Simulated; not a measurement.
# Be5S5 at 7 levels of theory: results, times and hardware

Be5S5 has 10 atoms, and is taken here with a charge of −1 and with spin multiplicity 2. A run at the RPA@PBE/def2-SVPD level (195 basis functions) needed 15 s, on 4 threads of an Arm Neoverse V1, building on an earlier run. Every run below took under a minute.

Neighbour distances: Be–S 1.91 to 2.12 Å, Be–Be 2.36 to 2.37 Å. Single points, run with an electronic-structure code. Settings: unrestricted; no search from other starts; started from an earlier run. Each one ran with 4 threads of an Arm Neoverse V1.

| Method | Basis | Energy (hartree) | Correlation energy (hartree) | Wall time | Notes |
| --- | --- | --- | --- | --- | --- |
| PBE-D4 | def2-TZVPD (340 functions) | −2064.33313 | – | 18 s | also forces |
| revPBE-D4 | def2-TZVPD (340 functions) | −2064.98224 | – | 18 s |  |
| r²SCAN-D4 | def2-TZVPD (340 functions) | −2065.15485 | – | 36 s |  |
| HF | def2-TZVPD (340 functions) | −2061.44128 | – | 22 s |  |
| PBE0-D4 | def2-TZVPD (340 functions) | −2064.52329 | – | 33 s |  |
| MP2 | def2-SVPD (195 functions) | −2061.53595 | −0.84015 | 10 s | 25 frozen orbitals |
| RPA@PBE | def2-SVPD (195 functions) | −2061.99349 | −1.36994 | 15 s | 25 frozen orbitals |

No ratio to PBE-D4/def2-TZVPD is drawn for the higher levels, since the runs differ in settings.

The RPA@PBE/def2-SVPD run was launched with `dft run in.yaml --threads 4 --pin off --events-out ev --progress --plain --max-ram 4787MiB`.

Times are wall-clock times, each measured once on a shared host, where other jobs can slow it. The times of the program are those of a development build of December 2026. The results hold for the settings shown, and need not be converged.
